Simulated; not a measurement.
# What HF and r²SCAN cost for C2H4Li2O

C2H4Li2O has 9 atoms, and is taken here as neutral and with spin multiplicity 1. A run at the r²SCAN-D4/def2-SVP level (80 basis functions) needed 0.78 s, on 1 thread of an AMD EPYC 9B45 (Zen 5). Every run below took under ten seconds.

Neighbour distances include: C–O 1.33 Å, C–C 1.33 Å, Li–O 1.63 to 1.86 Å, Li–C 2.47 Å. Single points, run with an electronic-structure code. Each run used 1 thread of an AMD EPYC 9B45 (Zen 5).
- r²SCAN-D4 (def2-SVP, 80 functions; no search from other starts): 0.78 s; energy −168.65538 hartree
- HF (STO-3G, 29 functions): 0.10 s; energy −165.65698 hartree

No cost ratio is given, since the runs differ in settings.

The r²SCAN-D4/def2-SVP run was launched with `dft run input.yaml --threads 1 --pin off --max-ram 2610MiB --events-out events.jsonl --progress --plain --runs-dir runs`.

Each time is the wall time of a single run on a shared host, where other jobs can slow it. The program was a development build of December 2026, and later builds may differ in speed. Unless noted, its times include a search for a lower state from other starts. The results hold for the settings shown, and need not be converged.
